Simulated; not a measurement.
# The cost of calculations on GeNH3O

GeNH3O has 6 atoms, and is taken here with a charge of +1 and with spin multiplicity 2. A run at the CCSD(T)/def2-TZVPP level (152 basis functions) took 93 s, on 4 threads of an Arm Neoverse V1. Every run below took under five minutes.

Neighbour distances: Ge–O 1.79 Å, Ge–N 1.83 Å, O–H 0.96 Å, N–H 1.01 Å. Single points, computed with an electronic-structure code. Settings: unrestricted. Hardware for each run: 4 threads of an Arm Neoverse V1.

| Method | Basis | Energy (hartree) | Correlation energy (hartree) | Wall time | Notes |
| --- | --- | --- | --- | --- | --- |
| PBE-D4 | def2-TZVPP (152 functions) | −2208.08208 | – | 4.6 s |  |
| r²SCAN-D4 | def2-TZVPP (152 functions) | −2208.45496 | – | 16 s |  |
| B3LYP-D4 | def2-TZVPP (152 functions) | −2208.58348 | – | 7.5 s |  |
| PBE0-D4 | def2-TZVPP (152 functions) | −2208.12523 | – | 6.0 s |  |
| ωB97M-V | def2-TZVPP (152 functions) | −2208.37059 | – | 19 s |  |
| B2PLYP | def2-TZVPP (152 functions) | −2208.07361 | – | 17 s | 11 frozen orbitals |
| MP2 | def2-QZVPP (293 functions) | −2207.18811 | −0.93265 | 56 s | 11 frozen orbitals |
| CCSD(T) | def2-TZVPP (152 functions) | −2206.88517 | −0.67852 | 93 s | 11 frozen orbitals |

No ratio to PBE-D4/def2-TZVPP is drawn for the higher levels, because of different settings or searches for a lower state.

The CCSD(T)/def2-TZVPP run was launched with `dft run in.yaml --threads 4 --pin off --events-out ev --progress --plain --max-ram 10444MiB`.

Times are wall-clock times, each measured once on a host shared with other jobs, which makes it rough. The program was a development build of December 2026, and later builds may differ in speed. Unless noted, its times include a search for a lower state from other starts. The results hold for the settings shown, and need not be converged.
